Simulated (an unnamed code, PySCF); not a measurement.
# The cost of calculations on GaHI2

GaHI2 (SMILES [I][GaH][I]) has 4 atoms, and is taken here as neutral and with spin multiplicity 1. A run at the CCSD(T)/def2-TZVPP level (162 basis functions) needed 40 s in the unnamed code, on 2 threads of an Arm Neoverse V2.

Neighbour distances: Ga–I 2.48 Å, Ga–H 1.55 Å. Single points, computed with the unnamed code. Settings: core potential. Hardware for each run: 2 threads of an Arm Neoverse V2.

| Method | Basis | Energy (hartree) | Correlation energy (hartree) | HOMO–LUMO gap (eV) | Dipole (D) | Wall time | Notes |
| --- | --- | --- | --- | --- | --- | --- | --- |
| BLYP-D4 | def2-TZVPP (162 functions) | −2520.94130 | – | 3.73 | – | 2.2 s |  |
| revPBE-D4 | def2-TZVPP (162 functions) | −2520.92454 | – | 3.88 | – | 2.0 s |  |
| B97M-V | def2-TZVPP (162 functions) | −2520.57464 | – | 4.20 | – | 9.5 s |  |
| r²SCAN-D4 | def2-TZVPP (162 functions) | −2521.19975 | – | 4.30 | 0.90 | 5.5 s | also forces |
| BHLYP-D4 | def2-TZVPP (162 functions) | −2520.86481 | – | 7.33 | – | 4.6 s |  |
| HSE06-D4 | def2-TZVPP (162 functions) | −2520.75119 | – | 4.89 | – | 3.8 s |  |
| PBE0-D4 | def2-TZVPP (162 functions) | −2520.75474 | – | 5.64 | – | 3.5 s |  |
| PBE-QIDH | def2-TZVPP (162 functions) | −2520.10966 | – | – | – | 7.0 s | 17 frozen orbitals |
| MP2 | def2-QZVPP (283 functions) | −2519.10892 | −1.79872 | – | – | 14 s | 17 frozen orbitals |
| RPA@PBE | def2-TZVPP (162 functions) | −2518.77666 | −1.56057 | – | – | 5.0 s | 17 frozen orbitals |
| CCSD(T) | def2-TZVPP (162 functions) | −2518.44759 | −1.17955 | – | – | 40 s | 17 frozen orbitals |

With matching settings and hardware, PBE-QIDH/def2-TZVPP took about 3.1 times as long as BLYP-D4/def2-TZVPP, RPA@PBE/def2-TZVPP about 2.2 times and CCSD(T)/def2-TZVPP about 18 times. No ratio to BLYP-D4/def2-TZVPP is drawn for r²SCAN-D4/def2-TZVPP or MP2/def2-QZVPP, since the runs differ in settings.

Neighbour distances: Ga–I 2.48 Å, Ga–H 1.55 Å. Single points, computed with PySCF 2.14.0. Settings: def2-TZVPP (162 functions); density fitting; core potential. Each one ran with 2 threads of an Intel Xeon Platinum 8259CL (Cascade Lake).

| Method | Energy (hartree) | HOMO–LUMO gap (eV) | Dipole (D) | Notes |
| --- | --- | --- | --- | --- |
| PBE-D4 | −2520.66184 | 3.82 | 0.83 |  |
| r²SCAN-D4 | −2521.19969 | 4.29 | 0.91 |  |
| ωB97M-V | −2520.83418 | 9.42 | 1.04 |  |
| PBE-QIDH | −2519.94291 | – | – | 22 frozen orbitals |

The CCSD(T)/def2-TZVPP run was launched with `dft run in.yaml --threads 2 --pin off --events-out ev --progress --plain --max-ram 4352MiB`.

Each time is the wall time of a single run on a shared host, where other jobs can slow it. The unnamed code was a development build of December 2026, and later builds may differ in speed. Unless noted, its times include a search for a lower state from other starts. The results hold for the settings shown, and need not be converged.
